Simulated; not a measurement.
# How long does CCSD(T) take for GeSe4?

GeSe4 has 5 atoms, and is taken here as neutral and with spin multiplicity 1. A run at the CCSD(T)/def2-SVP level (160 basis functions) took 65 s, on 4 threads of an Arm Neoverse V2, building on an earlier run. Every run below took under five minutes.

Neighbour distances: Se–Se 2.32 to 2.39 Å, Ge–Se 2.48 to 2.64 Å. Single points, run with an electronic-structure code. Settings: no search from other starts; started from an earlier run. Each one ran with 4 threads of an Arm Neoverse V2.
- LDA (def2-TZVP, 240 functions): 2.2 s; energy −11666.54432 hartree, HOMO–LUMO gap 1.59 eV
- PBE-D4 (def2-TZVP, 240 functions; also forces): 4.8 s; energy −11681.61511 hartree, HOMO–LUMO gap 1.68 eV, dipole 1.18 D
- r²SCAN-D4 (def2-TZVP, 240 functions): 9.5 s; energy −11683.28639 hartree, HOMO–LUMO gap 1.98 eV
- PBE0-D4 (def2-TZVP, 240 functions): 12 s; energy −11681.95312 hartree, HOMO–LUMO gap 3.42 eV
- PBE-QIDH (def2-TZVP, 240 functions; 45 frozen orbitals): 16 s; energy −11680.33218 hartree
- CCSD(T) (def2-SVP, 160 functions; 45 frozen orbitals): 65 s; energy −11674.53392 hartree, correlation energy −1.17446 hartree

No ratio to PBE-D4/def2-TZVP is drawn for the higher levels, since the runs differ in settings.

The CCSD(T)/def2-SVP run was launched with `dft run in.yaml --threads 4 --pin off --events-out ev --progress --plain --max-ram 4787MiB`.

Times are wall-clock times, each measured once on a host shared with other jobs, which makes it rough. The program was a development build of December 2026, and later builds may differ in speed. Results belong to these settings; their convergence is not shown here.
